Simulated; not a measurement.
The cost of calculations on CH8ClInSiSn

CH8ClInSiSn has 13 atoms, and is taken here with a charge of +1 and with spin multiplicity 2. A run at the CCSD(T)/def2-TZVPP level (327 basis functions) took 91 s, on one NVIDIA H100 GPU and 2 threads of an AMD EPYC 7R13 (Zen 3). Every run below took under five minutes.

Neighbour distances include: In–Cl 2.37 Å, Sn–Si 2.57 Å, In–Si 2.55 Å, Sn–C 2.14 Å. Single points, run with an electronic-structure code. Settings: unrestricted; core potential. Each run used one NVIDIA H100 GPU and 2 threads of an AMD EPYC 7R13 (Zen 3).

Method     Basis                       Energy (hartree)  Correlation energy (hartree)  Wall time  Notes
PBE-D4     def2-TZVPP (327 functions)  −1196.41468       –                             11 s
r²SCAN-D4  def2-TZVPP (327 functions)  −1196.87910       –                             11 s
B3LYP-D4   def2-TZVPP (327 functions)  −1197.00663       –                             11 s
PBE0-D4    def2-TZVPP (327 functions)  −1196.49225       –                             9.0 s
ωB97M-V    def2-TZVPP (327 functions)  −1196.60640       –                             12 s
B2PLYP     def2-TZVPP (327 functions)  −1196.07589       –                             9.0 s      19 frozen orbitals
MP2        def2-QZVPP (601 functions)  −1194.84592       −1.52691                      14 s       19 frozen orbitals
CCSD(T)    def2-TZVPP (327 functions)  −1194.47731       −1.18545                      91 s       19 frozen orbitals

No ratio to PBE-D4/def2-TZVPP is drawn for the higher levels, because of different settings or searches for a lower state.

The CCSD(T)/def2-TZVPP run was launched with:
    dft run in.yaml --threads 2 --pin off --events-out ev --progress --plain --max-ram 22528MiB --backend cuda --devices 0, --max-vram 18GiB

Times are wall-clock times, each measured once on a host shared with other jobs, which makes it rough. Other jobs may have used the GPU too. The times of the program are those of a development build of December 2026. Unless noted, its times include a search for a lower state from other starts. The results hold for the settings shown, and need not be converged.
